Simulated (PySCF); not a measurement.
# C6H7N at 2 levels of theory: results, times and hardware

C6H7N (SMILES C#CC#CCNC) has 14 atoms, and is taken here as neutral and with spin multiplicity 1. An NMR calculation at the mPW1PW91/pcSseg-1 level (154 basis functions) took 14 s in PySCF, on 1 thread of an Arm Neoverse V1.

Neighbour distances: C–N 1.45 to 1.46 Å, C–C 1.20 to 1.45 Å, N–H 1.02 Å, C–H 1.05 to 1.11 Å. NMR calculations with field gradients, run with PySCF 2.14.0 (with in-house routines). Settings: pcSseg-1 (154 functions); density fitting. Each run used 1 thread of an Arm Neoverse V1.

| Method | Mean C shielding (ppm) | Mean H shielding (ppm) | HOMO–LUMO gap (eV) | Wall time | Notes |
| --- | --- | --- | --- | --- | --- |
| LDA | 115.7 | 28.91 | 3.52 | 14 s | also a triplet excitation |
| mPW1PW91 | 121.9 | 29.48 | 6.12 | 14 s |  |

No cost ratio is given, since the runs differ in settings.

Each time is the wall time of a single run on a host shared with other jobs, which makes it rough. Results belong to these settings; their convergence is not shown here.
